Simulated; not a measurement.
NaLiBe at 2 levels of theory: results, times and hardware

NaLiBe has 3 atoms, and is taken here as neutral and with spin multiplicity 1. A run at the MP2/def2-TZVPD level finished in 3.0 s, on 1 thread of an Arm Neoverse N1. Every run below took under ten seconds.

Neighbour distances: Na–Be 2.78 Å. No bond of normal length joins NaBe and Li, which come within 3.73 Å. Single points with forces, run with an electronic-structure code. Settings: def2-TZVPD.

Method  Energy (hartree)  Correlation energy (hartree)  Dipole (D)  Wall time  Hardware
HF      −183.84580        –                             3.32        0.69 s     1 thread, Arm Neoverse V1
MP2     −184.11663        −0.27083                      –           3.0 s      1 thread, Arm Neoverse N1

No ratio is drawn from the two times, since the runs differ in hardware.

The MP2 run was launched with:
    dft run input.yaml --threads 1 --pin off --max-ram 2560MiB --backend cpu --events-out ev --progress --plain --runs-dir out

Times are wall-clock times, each measured once on a shared host, where other jobs can slow it. The times of the program are those of a development build of December 2026. Unless noted, its times include a search for a lower state from other starts. Results belong to these settings; their convergence is not shown here.
